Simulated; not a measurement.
How long does CCSDT(Q) take for BI3?

BI3 has 4 atoms, and is taken here with a charge of −1 and with spin multiplicity 2. A run at the CCSDT(Q)/STO-3G level (86 basis functions) needed 38 s, on 1 thread of an Arm Neoverse V1. Every run below took under a minute.

Neighbour distances: B–I 2.11 Å. Single points, computed with an electronic-structure code. Settings: STO-3G (86 functions); unrestricted. Each run used 1 thread of an Arm Neoverse V1.

Method    Energy (hartree)  Correlation energy (hartree)  Wall time  Notes
MP2       −20576.47977      −0.03936                      14 s       55 frozen orbitals
CCSD      −20576.49151      −0.05110                      17 s       55 frozen orbitals
CCSD(T)   −20576.49253      −0.05212                      16 s       55 frozen orbitals
CCSDT     −20576.49280      −0.05237                      21 s       55 frozen orbitals
CCSDT(Q)  −20576.49273      −0.05230                      38 s       55 frozen orbitals

No ratio to MP2 is drawn for the higher levels, because of searches for a lower state. CCSDT(Q) lies 0.20 millihartree below CCSD(T).

Another geometry was used too. Neighbour distances: B–I 2.13 Å. Single points, computed with an electronic-structure code. Settings: def2-SVP (92 functions); unrestricted; no search from other starts; core potential. Hardware for each run: 4 threads of an Intel Xeon 6975P-C (Granite Rapids).

Method  Energy (hartree)  Wall time  Notes
HF      −914.71166        1.9 s      also forces
ωB97    −918.15439        3.7 s      density fitting

No cost ratio is given, since the runs differ in settings.

The CCSDT(Q)/STO-3G run was launched with:
    dft run in.yaml --threads 1 --pin off --max-ram 3480MiB --events-out events.jsonl --progress --plain --runs-dir runs

Times are wall-clock times, each measured once on a host shared with other jobs, which makes it rough. The program was a development build of December 2026, and later builds may differ in speed. Unless noted, its times include a search for a lower state from other starts. Results belong to these settings; their convergence is not shown here.
